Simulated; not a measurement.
# The cost of calculations on HfZr3Si2

The system is a crystal of composition HfZr3Si2. A relaxation of cell and atoms at the r²SCAN level (12 atoms, 8×6×6 k mesh) needed 4.6 min, on 2 threads of an Intel Xeon 6975P-C (Granite Rapids).

Starting cell: 12 atoms, space group Pma2, edges of 5.263, 6.613 and 6.613 Å, angles of 90°, 19.18 Å³ per atom. Relaxation of cell and atoms, run with an electronic-structure code. Settings: plane waves to 500 eV with PAW; an 8×6×6 k mesh; no spin polarisation. r²SCAN took 4.6 min on 2 threads of an Intel Xeon 6975P-C (Granite Rapids). Result: relaxed volume 19.18 Å³/atom, no gap.

Starting cell: 12 atoms, space group Pma2, edges of 5.234, 6.545 and 6.545 Å, angles of 90°, 18.68 Å³ per atom. Relaxation of cell and atoms, run with an electronic-structure code. Settings: plane waves to 420 eV with PAW; an 8×6×6 k mesh; no spin polarisation. PBEsol took 7.0 min on 2 threads of an Arm Neoverse V1. Result: relaxed volume 18.68 Å³/atom, no gap.

The r²SCAN run was launched with `dft run input.yaml --threads 2 --pin off --max-ram 5120MiB --backend cpu --events-out ev --progress --plain --runs-dir out`.

Each time is the wall time of a single run on a host shared with other jobs, which makes it rough. The program was a development build of December 2026, and later builds may differ in speed. Results belong to these settings; their convergence is not shown here.
